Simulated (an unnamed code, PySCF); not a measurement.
What PBE and CCSD(T) cost for Si2H6S

Si2H6S has 9 atoms, and is taken here as neutral and with spin multiplicity 1. A run at the CCSD(T)/def2-TZVPP level (210 basis functions) finished in 38 s in the unnamed code, on 2 threads of an Arm Neoverse V2, building on an earlier run.

Neighbour distances: Si–S 2.15 Å, Si–H 1.49 to 1.50 Å. Single points, run with the unnamed code. Settings: no search from other starts. Hardware for each run: 2 threads of an Arm Neoverse V2.

Method     Basis                       Energy (hartree)  Correlation energy (hartree)  HOMO–LUMO gap (eV)  Wall time  Notes
PBE-D4     def2-TZVP (147 functions)   −980.37294        –                             5.24                1.4 s      started from an earlier run
r²SCAN-D4  def2-TZVP (147 functions)   −980.77039        –                             5.89                3.2 s      started from an earlier run
HF         STO-3G (33 functions)       −967.90521        –                             17.41               0.10 s
B3LYP-D4   def2-TZVP (147 functions)   −980.93156        –                             6.85                1.8 s      started from an earlier run
PBE0-D4    def2-TZVP (147 functions)   −980.46989        –                             7.27                1.8 s      started from an earlier run
ωB97M-V    def2-TZVP (147 functions)   −980.76841        –                             11.16               7.0 s      started from an earlier run
B2PLYP     def2-TZVP (147 functions)   −980.46966        –                             –                   3.3 s      15 frozen orbitals; started from an earlier run
MP2        def2-TZVP (147 functions)   −979.38094        −0.41278                      –                   1.1 s      15 frozen orbitals; started from an earlier run
RPA@PBE    def2-TZVP (147 functions)   −979.70798        −0.78831                      –                   2.6 s      15 frozen orbitals; started from an earlier run
CCSD(T)    def2-TZVPP (210 functions)  −979.48178        −0.51258                      –                   38 s       15 frozen orbitals; started from an earlier run

No ratio to PBE-D4/def2-TZVP is drawn for the higher levels, because of different settings or a start from an earlier run.

Another geometry was used too. Neighbour distances: Si–S 2.15 Å, Si–H 1.49 Å. NMR calculations, computed with PySCF 2.14.0 (with in-house routines). Settings: pcSseg-2 (213 functions); density fitting. Each run used 1 thread of an Arm Neoverse V1.

Method  Mean H shielding (ppm)  HOMO–LUMO gap (eV)
PBE     26.35                   5.18
B3LYP   26.75                   6.76

The CCSD(T)/def2-TZVPP run was launched with:
    dft run in.yaml --threads 2 --pin off --events-out ev --progress --plain --max-ram 4352MiB

Times are wall-clock times, each measured once on a shared host, where other jobs can slow it. The unnamed code was a development build of December 2026, and later builds may differ in speed. Results belong to these settings; their convergence is not shown here.
